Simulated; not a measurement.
# The cost of calculations on MoH4O5

The system is a periodic cell of composition MoH4O5. A run at the r²SCAN level (20 atoms, 6×4×3 k mesh) needed 2.2 min, on 1 thread of an Intel Xeon Platinum 8259CL (Cascade Lake).

Cell: 20 atoms, space group P1, edges of 4.052, 6.393 and 7.729 Å, angles of 97.5°, 90.1° and 90°, 9.92 Å³ per atom. Single points with forces, stress, populations and field gradients, run with an electronic-structure code. Settings: a 6×4×3 k mesh; no spin polarisation. Hardware for each run: 1 thread of an Intel Xeon Platinum 8259CL (Cascade Lake).
- PBE (plane waves to 420 eV with PAW): 68 s; gap 1.90 eV, pressure −3.0 GPa, largest force 1.110 eV/Å
- r²SCAN (plane waves to 500 eV with PAW): 2.2 min; gap 2.16 eV, pressure −7.4 GPa, largest force 1.625 eV/Å

No cost ratio is given, since the runs differ in settings. The forces show that the atoms are well away from equilibrium.

The r²SCAN run was launched with `dft run input.yaml --threads 1 --pin off --max-ram 2560MiB --backend cpu --events-out ev --progress --plain --runs-dir out`.

Each time is the wall time of a single run on a shared host, where other jobs can slow it. The times of the program are those of a development build of December 2026. Gaps are read on the k mesh, which can miss the band edges. Results belong to these settings; their convergence is not shown here.
